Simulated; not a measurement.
# Timings for C2H2Se: PBE, CCSD(T) and more

C2H2Se has 5 atoms, and is taken here with a charge of +1 and with spin multiplicity 2. A run at the CCSD(T)/def2-TZVPP level (138 basis functions) needed 33 s, on 2 threads of an Intel Xeon Platinum 8375C (Ice Lake).

Neighbour distances: C–Se 1.98 Å, C–C 1.27 Å, C–H 1.08 Å. Single points, run with an electronic-structure code. Settings: unrestricted. Each one ran with 2 threads of an Intel Xeon Platinum 8375C (Ice Lake).

| Method | Basis | Energy (hartree) | Correlation energy (hartree) | Wall time | Notes |
| --- | --- | --- | --- | --- | --- |
| PBE-D4 | def2-TZVPP (138 functions) | −2478.15307 | – | 6.0 s |  |
| r²SCAN-D4 | def2-TZVPP (138 functions) | −2478.54940 | – | 11 s |  |
| B3LYP-D4 | def2-TZVPP (138 functions) | −2478.64786 | – | 5.5 s |  |
| PBE0-D4 | def2-TZVPP (138 functions) | −2478.22937 | – | 4.0 s |  |
| ωB97M-V | def2-TZVPP (138 functions) | −2478.43979 | – | 9.0 s |  |
| B2PLYP | def2-TZVPP (138 functions) | −2478.16087 | – | 7.5 s | 11 frozen orbitals |
| MP2 | def2-QZVPP (263 functions) | −2477.32658 | −0.86181 | 40 s | 11 frozen orbitals |
| CCSD(T) | def2-TZVPP (138 functions) | −2477.00011 | −0.58620 | 33 s | 11 frozen orbitals |

No ratio to PBE-D4/def2-TZVPP is drawn for the higher levels, because of different settings or searches for a lower state.

The CCSD(T)/def2-TZVPP run was launched with `dft run in.yaml --threads 2 --pin off --events-out ev --progress --plain --max-ram 4352MiB`.

Each time is the wall time of a single run on a host shared with other jobs, which makes it rough. The program was a development build of December 2026, and later builds may differ in speed. Unless noted, its times include a search for a lower state from other starts. The results hold for the settings shown, and need not be converged.
